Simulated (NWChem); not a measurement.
# How long does MP2 take for C2H4BO?

C2H4BO (SMILES CBC#[O+]) has 8 atoms, and is taken here with a charge of +1 and with spin multiplicity 1. A run at the MP2/def2-SVP level (76 basis functions) took 16 s in NWChem, on 1 thread of an Intel Xeon Platinum 8488C (Sapphire Rapids). Every run below took under a minute.

Neighbour distances: C–O 1.11 Å, B–C 1.52 to 1.53 Å, C–H 1.09 to 1.10 Å, B–H 1.17 Å. Single points, run with NWChem 7.3.0.
- BLYP-D2 (6-31G): 6.6 s on 1 thread of an Intel Xeon Platinum 8259CL (Cascade Lake); energy −178.25887 hartree
- HF (3-21G, 44 functions; also forces): 1.9 s on 1 thread of an Intel Xeon Platinum 8488C (Sapphire Rapids); energy −176.32295 hartree, HOMO–LUMO gap 13.37 eV
- B3LYP (6-31G*, 68 functions; Cartesian functions; also forces): 26 s on 1 thread of an Intel Xeon Platinum 8488C (Sapphire Rapids); energy −178.37066 hartree, HOMO–LUMO gap 5.41 eV
- MP2 (def2-SVP, 76 functions; 4 frozen orbitals; also forces): 16 s on 1 thread of an Intel Xeon Platinum 8488C (Sapphire Rapids); energy −177.69500 hartree, correlation energy −0.51455 hartree
- CCSD(T) (STO-6G, 24 functions; 4 frozen orbitals; unrestricted): 13 s on 1 thread of an Intel Xeon Platinum 8259CL (Cascade Lake); energy −177.07918 hartree, correlation energy −0.26668 hartree

No ratio to BLYP-D2/6-31G is drawn for B3LYP/6-31G*, MP2/def2-SVP or CCSD(T)/STO-6G, since the runs differ in hardware or settings.

The MP2/def2-SVP run was launched with `python run.py`.

Times are wall-clock times, each measured once on a host shared with other jobs, which makes it rough. Results belong to these settings; their convergence is not shown here.
